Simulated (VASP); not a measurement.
# NiCd3 at 2 levels of theory: results, times and hardware

The system is a crystal of composition NiCd3. A run at the r²SCAN level (4 atoms, 5×5×5 k mesh) needed 57 s in VASP, with 1 MPI rank on an Intel Xeon 6975P-C (Granite Rapids). Every run below took under five minutes.

Cell: 4 atoms, space group Pm-3m, edges of 4.180 Å, angles of 90°, 18.26 Å³ per atom. Single points with populations, computed with VASP 6.6.1. Settings: a 5×5×5 k mesh; spin-polarised.
- PBEsol-D4 (plane waves to 600 eV with PAW (Cd, Ni)): 60 s with 1 MPI rank on an Intel Xeon (Emerald Rapids); no gap, pressure −6.7 GPa
- r²SCAN (plane waves to 520 eV with PAW (Cd, Ni)): 57 s with 1 MPI rank on an Intel Xeon 6975P-C (Granite Rapids); no gap, pressure −2.7 GPa

No ratio is drawn from the two times, since the runs differ in hardware and settings. The time of r²SCAN includes a first step with PBE, which took 15 s.

Each step of the r²SCAN run was launched with `mpirun -np 1 vasp_std > vasp.out`.

Times are wall-clock times, each measured once on a shared host, where other jobs can slow it. Some runs may not have reached the lowest state. The results hold for the settings shown, and need not be converged.
